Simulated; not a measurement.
# Cu2ZnGeS4: results and run times by method

The system is a crystal of composition Cu2ZnGeS4. A run at the HSE06 level (8 atoms, 4×4×4 k mesh) needed 3.3 min, on 4 threads of an Arm Neoverse V1. Every run below took under five minutes.

Cell: 8 atoms, space group I-42m, edges of 6.494 Å, angles of 132°, 132° and 70.2°, 18.52 Å³ per atom. Single points with forces, stress and bands on a path, computed with an electronic-structure code. Settings: no spin polarisation. Each run used 4 threads of an Arm Neoverse V1.
- PBE (plane waves to 420 eV with PAW; 8×8×8 mesh): 25 s; gap 0.46 eV, pressure 2.6 GPa, largest force 0.197 eV/Å
- r²SCAN (plane waves to 500 eV with PAW; 8×8×8 mesh): 33 s; gap 0.78 eV, pressure 0.0 GPa, largest force 0.001 eV/Å
- HSE06 (plane waves to 420 eV with PAW; 4×4×4 mesh): 3.3 min; gap 1.64 eV, pressure 1.2 GPa, largest force 0.362 eV/Å
- PBE0 (plane waves to 420 eV with PAW; 4×4×4 mesh): 3.3 min; gap 2.31 eV, pressure 1.0 GPa, largest force 0.383 eV/Å

No ratio to PBE is drawn for r²SCAN, HSE06 or PBE0, since the runs differ in settings.

Starting cell: 8 atoms, space group I-42m, edges of 6.557 Å, angles of 131.9°, 131.9° and 70.3°, 19.11 Å³ per atom. Relaxation of cell and atoms, computed with an electronic-structure code. Settings: plane waves to 500 eV with PAW; a 6×6×6 k mesh; no spin polarisation. r²SCAN took 77 s on 4 threads of an Arm Neoverse V1. Result: relaxed volume 18.52 Å³/atom, gap 0.78 eV.

The HSE06 run was launched with `dft run input.yaml --threads 4 --pin off --max-ram 5529MiB --backend cpu --events-out ev --progress --plain --runs-dir out`.

Each time is the wall time of a single run on a host shared with other jobs, which makes it rough. The program was a development build of December 2026, and later builds may differ in speed. Gaps are read on the k mesh, which can miss the band edges. The results hold for the settings shown, and need not be converged.
